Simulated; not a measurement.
# Timings for Ti7InO15: PBE, HSE06 and more

The system is a supercell of composition Ti7InO15 with a charge of +1 per cell. A run at the HSE06 level (23 atoms, 1×1×1 shifted k mesh) needed 14 s, on 8 threads of an Arm Neoverse V2. Every run below took under a minute.

Cell: 23 atoms, edges of 6.567, 6.567 and 5.927 Å, angles of 90°, 11.11 Å³ per atom. Single points with forces, computed with an electronic-structure code. Settings: no spin polarisation. Each run used 8 threads of an Arm Neoverse V2.

| Method | Basis | k mesh | Gap (eV) | Largest force (eV/Å) | Wall time |
| --- | --- | --- | --- | --- | --- |
| PBE | PAW (an earlier set), 420 eV | 2×2×2 shifted | 2.46 | 0.174 | 2.6 s |
| r²SCAN | PAW (an earlier set), 500 eV | 1×1×1 shifted | 2.84 | 0.226 | 2.4 s |
| HSE06 | PAW (an earlier set), 420 eV | 1×1×1 shifted | 3.98 | 0.459 | 14 s |

No ratio to PBE is drawn for r²SCAN or HSE06, since the runs differ in settings.

The HSE06 run was launched with `dft run input.yaml --threads 8 --pin off --max-ram 19783MiB --backend cpu --events-out ev --progress --plain --runs-dir out`.

Times are wall-clock times, each measured once on a host shared with other jobs, which makes it rough. The program was a development build of December 2026, and later builds may differ in speed. Gaps lie between the cell's highest filled and lowest empty level on the k mesh. The 1×1×1 mesh is coarse, and a denser one would cost more. The results hold for the settings shown, and need not be converged.
